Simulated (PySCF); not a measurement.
# C6H12F2 at 2 levels of theory: results, times and hardware

C6H12F2 (SMILES CCC(C)CC(F)F) has 20 atoms, and is taken here as neutral and with spin multiplicity 1. An NMR calculation at the PBE0/pcSseg-1 level (196 basis functions) took 31 s in PySCF, on 1 thread of an Arm Neoverse V2. Every run below took under a minute.

Neighbour distances: C–F 1.36 Å, C–C 1.52 to 1.54 Å, C–H 1.09 to 1.10 Å. NMR calculations with field gradients, run with PySCF 2.14.0 (with in-house routines). Settings: density fitting. Hardware for each run: 1 thread of an Arm Neoverse V2.

| Method | Basis | Mean C shielding (ppm) | Mean H shielding (ppm) | HOMO–LUMO gap (eV) | Wall time | Notes |
| --- | --- | --- | --- | --- | --- | --- |
| CAM-B3LYP | 6-31G* (136 functions) | 152.8 | 30.68 | 13.59 | 42 s | continuum solvent, chloroform |
| PBE0 | pcSseg-1 (196 functions) | 141.5 | 30.10 | 10.22 | 31 s |  |

No cost ratio is given, since the runs differ in settings.

Times are wall-clock times, each measured once on a host shared with other jobs, which makes it rough. The results hold for the settings shown, and need not be converged.
